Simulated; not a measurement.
# Timings for CuN3H9: PBE, PBE0 and more

CuN3H9 has 13 atoms, and is taken here with a charge of +1 and with spin multiplicity 3, which need not be its ground state. A run at the PBE0-D4/def2-TZVP level (192 basis functions) needed 16 s, on 4 threads of an Arm Neoverse V1.

Neighbour distances: Cu–N 2.04 Å, N–H 1.03 Å. Single points, computed with an electronic-structure code. Settings: def2-TZVP (192 functions); unrestricted; no search from other starts. Each one ran with 4 threads of an Arm Neoverse V1.

| Method | Energy (hartree) | Wall time | Notes |
| --- | --- | --- | --- |
| PBE-D4 | −1809.54455 | 8.0 s | started from an earlier run |
| r²SCAN-D4 | −1809.88353 | 19 s | started from an earlier run |
| PBE0-D4 | −1809.55533 | 16 s |  |

No ratio to PBE-D4 is drawn for r²SCAN-D4 or PBE0-D4, because of different settings or a start from an earlier run.

The PBE0-D4 run was launched with `dft run in.yaml --threads 4 --pin off --events-out ev --progress --plain --max-ram 3916MiB`.

Each time is the wall time of a single run on a shared host, where other jobs can slow it. The times of the program are those of a development build of December 2026. The results hold for the settings shown, and need not be converged.
